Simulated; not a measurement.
# C3H2F2O at 8 levels of theory: results, times and hardware

C3H2F2O (SMILES C=C1OC1(F)F) has 8 atoms, and is taken here as neutral and with spin multiplicity 1. A run at the CCSD(T)/def2-TZVPP level (214 basis functions) finished in 1.9 min, on 4 threads of an Arm Neoverse V1. Every run below took under five minutes.

Neighbour distances: C–F 1.32 Å, C–O 1.39 Å, C–C 1.31 to 1.42 Å, C–H 1.08 Å. Single points, computed with an electronic-structure code. Hardware for each run: 4 threads of an Arm Neoverse V1.

| Method | Basis | Energy (hartree) | Correlation energy (hartree) | HOMO–LUMO gap (eV) | Dipole (D) | Wall time | Notes |
| --- | --- | --- | --- | --- | --- | --- | --- |
| PBE-D4 | def2-TZVPP (214 functions) | −390.12335 | – | 5.33 | 1.60 | 1.6 s | also forces |
| r²SCAN-D4 | def2-TZVPP (214 functions) | −390.33987 | – | 5.79 | 1.70 | 3.5 s | also forces |
| B3LYP-D4 | def2-TZVPP (214 functions) | −390.52622 | – | 7.13 | 1.86 | 2.9 s | also forces |
| PBE0-D4 | def2-TZVPP (214 functions) | −390.12040 | – | 7.61 | – | 1.9 s |  |
| ωB97X-V | def2-TZVPP (214 functions) | −390.39400 | – | 12.27 | – | 5.0 s |  |
| B2PLYP | def2-TZVPP (214 functions) | −390.26519 | – | – | – | 3.7 s | 6 frozen orbitals |
| MP2 | def2-QZVPP (402 functions) | −389.89225 | −1.28789 | – | – | 13 s | 6 frozen orbitals |
| CCSD(T) | def2-TZVPP (214 functions) | −389.83848 | −1.25088 | – | – | 1.9 min | 6 frozen orbitals |

On like hardware and at like settings, r²SCAN-D4/def2-TZVPP took about 2.1 times as long as PBE-D4/def2-TZVPP, and B3LYP-D4/def2-TZVPP about 1.8 times. No ratio to PBE-D4/def2-TZVPP is drawn for the other higher levels, since the runs differ in settings.

The CCSD(T)/def2-TZVPP run was launched with `dft run in.yaml --threads 4 --pin off --events-out ev --progress --plain --max-ram 10444MiB`.

Times are wall-clock times, each measured once on a shared host, where other jobs can slow it. The program was a development build of December 2026, and later builds may differ in speed. Unless noted, its times include a search for a lower state from other starts. Results belong to these settings; their convergence is not shown here.
